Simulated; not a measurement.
# C2H3CuOSe at 3 levels of theory: results, times and hardware

C2H3CuOSe has 8 atoms, and is taken here with a charge of −1 and with spin multiplicity 2. A run at the PBE0-D4/def2-TZVPD level (246 basis functions) finished in 27 s, on 4 threads of an Arm Neoverse V2.

Neighbour distances include: Cu–Se 2.24 Å, C–Se 1.98 Å, Cu–C 1.79 Å, C–O 1.14 Å. Single points, computed with an electronic-structure code. Settings: def2-TZVPD (246 functions); unrestricted; no search from other starts. Each one ran with 4 threads of an Arm Neoverse V2.
- PBE-D4 (started from an earlier run): 7.5 s; energy −4194.69477 hartree
- r²SCAN-D4 (started from an earlier run): 18 s; energy −4195.36305 hartree
- PBE0-D4: 27 s; energy −4194.75682 hartree

No ratio to PBE-D4 is drawn for r²SCAN-D4 or PBE0-D4, because of different settings or a start from an earlier run. The highest filled level lies above zero in at least one run, where the extra charge is then held only by the finite basis.

The PBE0-D4 run was launched with `dft run in.yaml --threads 4 --pin off --events-out ev --progress --plain --max-ram 4787MiB`.

Times are wall-clock times, each measured once on a host shared with other jobs, which makes it rough. The program was a development build of December 2026, and later builds may differ in speed. Results belong to these settings; their convergence is not shown here.
